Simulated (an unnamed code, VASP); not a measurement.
# Timings for TiSeO: PBE, HSE06 and more

The system is a slab of composition TiSeO. A run at the HSE06 level (3 atoms, 6×6×1 k mesh) finished in 97 s in the unnamed code, on 4 threads of an Intel Xeon Platinum 8259CL (Cascade Lake).

Cell: 3 atoms, edges of 3.225, 3.225 and 29.725 Å, angles of 90°, 90° and 120°. Single points with forces, stress and bands on a path, computed with the unnamed code. Settings: no spin polarisation.

| Method | Basis | k mesh | Gap (eV) | Largest force (eV/Å) | Wall time | Hardware | Notes |
| --- | --- | --- | --- | --- | --- | --- | --- |
| PBE | PAW, 420 eV | 12×12×1 | 0.18 | 0.336 | 5.7 s | 4 threads, Intel Xeon Platinum 8259CL (Cascade Lake) | also fields on a grid |
| r²SCAN | PAW, 500 eV | 12×12×1 | 0.32 | 0.003 | 9.9 s | 4 threads, Intel Xeon Platinum 8259CL (Cascade Lake) |  |
| HF | PAW, 420 eV | 6×6×1 | 5.59 | 1.401 | 2.3 min | 4 threads, Intel Xeon Platinum 8259CL (Cascade Lake) |  |
| HSE06 | PAW, 420 eV | 6×6×1 | 0.86 | 0.308 | 97 s | 4 threads, Intel Xeon Platinum 8259CL (Cascade Lake) |  |
| HSE06 | PAW, 420 eV | 6×6×1 | 0.86 | 0.308 | 65 s | 1 × NVIDIA H100 + 2 threads, AMD EPYC 7R13 (Zen 3) | also fields on a grid |
| PBE0 | PAW, 420 eV | 6×6×1 | 1.50 | 0.346 | 1.8 min | 4 threads, Intel Xeon Platinum 8259CL (Cascade Lake) |  |

On like hardware and at like settings, PBE0 took about 0.79 times as long as HF. A ratio under one can come from fewer iterations or a quieter host. No ratio to HF is drawn for HSE06 (GPU), since the runs differ in hardware and settings.

The cell is the same as above. Single points with forces and stress, computed with VASP 6.6.1. Settings: no spin polarisation. Each one ran with 1 MPI rank on an Intel Xeon.

| Method | Basis | k mesh | Gap (eV) | Largest force (eV/Å) |
| --- | --- | --- | --- | --- |
| PBE | PAW (O, Se, Ti_sv), 520 eV | 12×12×1 | 0.18 | 0.362 |
| r²SCAN | PAW (O, Se, Ti_sv), 580 eV | 12×12×1 | 0.33 | 0.085 |
| HSE06 | PAW (O, Se, Ti_sv), 520 eV | 6×6×1 | 0.86 | 0.326 |

The starting cell is the same as above. Relaxation of the atoms and part of the cell, run with the unnamed code. Settings: plane waves to 420 eV with PAW; a 6×6×1 k mesh; no spin polarisation. HSE06 took 5.3 min on 4 threads of an Intel Xeon Platinum 8259CL (Cascade Lake). Result: gap 0.90 eV.

Another structure of this composition, at the start: 3 atoms, edges of 3.230, 3.230 and 29.725 Å, angles of 90°, 90° and 120°. Relaxations of the atoms and part of the cell, run with the unnamed code. Settings: a 12×12×1 k mesh; no spin polarisation. Each run used 4 threads of an Intel Xeon Platinum 8259CL (Cascade Lake).

| Method | Basis | Gap (eV) | Wall time | Notes |
| --- | --- | --- | --- | --- |
| PBEsol | PAW, 420 eV | 0.08 | 19 s | also fields on a grid |
| r²SCAN | PAW, 500 eV | 0.32 | 39 s |  |

No cost ratio is given, since the runs differ in settings.

The HSE06 (unnamed code, single point, CPU) run was launched with `dft run input.yaml --threads 4 --pin off --max-ram 5529MiB --backend cpu --events-out ev --progress --plain --runs-dir out`.

Each time is the wall time of a single run on a host shared with other jobs, which makes it rough. Other jobs may have used the GPU too. The unnamed code was a development build of December 2026, and later builds may differ in speed. Gaps lie between the cell's highest filled and lowest empty level on the k mesh. The results hold for the settings shown, and need not be converged.
